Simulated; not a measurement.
# Timings for CHGa2: PBE, CCSDT(Q) and more

CHGa2 has 4 atoms, and is taken here as neutral and with spin multiplicity 6, which need not be its ground state. A run at the CCSDT(Q)/cc-pVTZ level (130 basis functions) took 30 s, on one NVIDIA H100 GPU and 2 threads of an AMD EPYC 7R13 (Zen 3). Every run below took under a minute.

Neighbour distances: Ga–C 2.00 to 2.02 Å, Ga–H 1.62 Å. Single points, computed with an electronic-structure code. Settings: unrestricted.

| Method | Basis | Energy (hartree) | Correlation energy (hartree) | Wall time | Hardware | Notes |
| --- | --- | --- | --- | --- | --- | --- |
| BLYP | cc-pVTZ (130 functions) | −3888.35704 | – | 1.8 s | 1 × NVIDIA H100 + 2 threads, AMD EPYC 7R13 (Zen 3) |  |
| PBE | cc-pVTZ (130 functions) | −3887.59217 | – | 1.7 s | 1 × NVIDIA H100 + 2 threads, AMD EPYC 7R13 (Zen 3) |  |
| r²SCAN | cc-pVTZ (130 functions) | −3888.18825 | – | 2.3 s | 1 × NVIDIA H100 + 2 threads, AMD EPYC 7R13 (Zen 3) |  |
| HF | cc-pVTZ (130 functions) | −3884.84541 | – | 16 s | 1 thread, AMD EPYC 7R13 (Zen 3) |  |
| B3LYP | cc-pVTZ (130 functions) | −3888.32477 | – | 1.8 s | 1 × NVIDIA H100 + 2 threads, AMD EPYC 7R13 (Zen 3) |  |
| PBE0 | cc-pVTZ (130 functions) | −3887.67268 | – | 1.9 s | 1 × NVIDIA H100 + 2 threads, AMD EPYC 7R13 (Zen 3) |  |
| ωB97M-V | cc-pVTZ (130 functions) | −3887.99177 | – | 3.2 s | 1 × NVIDIA H100 + 2 threads, AMD EPYC 7R13 (Zen 3) |  |
| B2PLYP | cc-pVTZ (130 functions) | −3887.35795 | – | 2.2 s | 1 × NVIDIA H100 + 2 threads, AMD EPYC 7R13 (Zen 3) | 29 frozen orbitals |
| MP2 | 6-31G (69 functions) | −3884.18243 | −0.08606 | 4.9 s | 1 thread, Arm Neoverse V1 | 29 frozen orbitals |
| RPA@PBE | cc-pVTZ (130 functions) | −3885.19413 | −0.42785 | 2.2 s | 1 × NVIDIA H100 + 2 threads, AMD EPYC 7R13 (Zen 3) | 29 frozen orbitals |
| CCSD(T) | cc-pVTZ (130 functions) | −3885.07083 | −0.22542 | 5.5 s | 1 × NVIDIA H100 + 2 threads, AMD EPYC 7R13 (Zen 3) | 29 frozen orbitals |
| CCSDT(Q) | cc-pVTZ (130 functions) | −3885.07378 | −0.22837 | 30 s | 1 × NVIDIA H100 + 2 threads, AMD EPYC 7R13 (Zen 3) | 29 frozen orbitals |

No ratio to PBE/cc-pVTZ is drawn for the higher levels, because of different hardware or settings or searches for a lower state. CCSDT(Q)/cc-pVTZ lies 2.95 millihartree below CCSD(T)/cc-pVTZ. The T1 diagnostic reaches 0.052, so coupled cluster is less dependable here than usual.

The CCSDT(Q)/cc-pVTZ run was launched with `dft run in.yaml --threads 2 --pin off --events-out ev --progress --plain --max-ram 16896MiB --backend cuda --devices 0, --max-vram 18GiB`.

Each time is the wall time of a single run on a host shared with other jobs, which makes it rough. Other jobs may have used the GPU too. The times of the program are those of a development build of December 2026. Unless noted, its times include a search for a lower state from other starts. The results hold for the settings shown, and need not be converged.
